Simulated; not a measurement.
# The cost of calculations on C2H9AlB2

C2H9AlB2 has 14 atoms, and is taken here as neutral and with spin multiplicity 1. A run at the r²SCAN-D4/def2-SVP level (119 basis functions) needed 1.8 s, on 2 threads of an Intel Xeon Platinum 8488C (Sapphire Rapids).

Neighbour distances include: Al–C 1.98 to 2.04 Å, Al–B 2.43 Å, B–C 1.53 to 1.54 Å, Al–H 1.55 Å. Single points, run with an electronic-structure code. Each one ran with 2 threads of an Intel Xeon Platinum 8488C (Sapphire Rapids).

| Method | Basis | Energy (hartree) | HOMO–LUMO gap (eV) | Wall time | Notes |
| --- | --- | --- | --- | --- | --- |
| r²SCAN-D4 | def2-SVP (119 functions) | −373.43218 | 4.12 | 1.8 s | no search from other starts |
| HF | STO-3G (38 functions) | −367.82306 | – | 0.20 s |  |

No ratio is drawn from the two times, since the runs differ in settings.

The r²SCAN-D4/def2-SVP run was launched with `dft run input.yaml --threads 2 --pin off --max-ram 5220MiB --events-out events.jsonl --progress --plain --runs-dir runs`.

Times are wall-clock times, each measured once on a host shared with other jobs, which makes it rough. The times of the program are those of a development build of December 2026. Unless noted, its times include a search for a lower state from other starts. The results hold for the settings shown, and need not be converged.
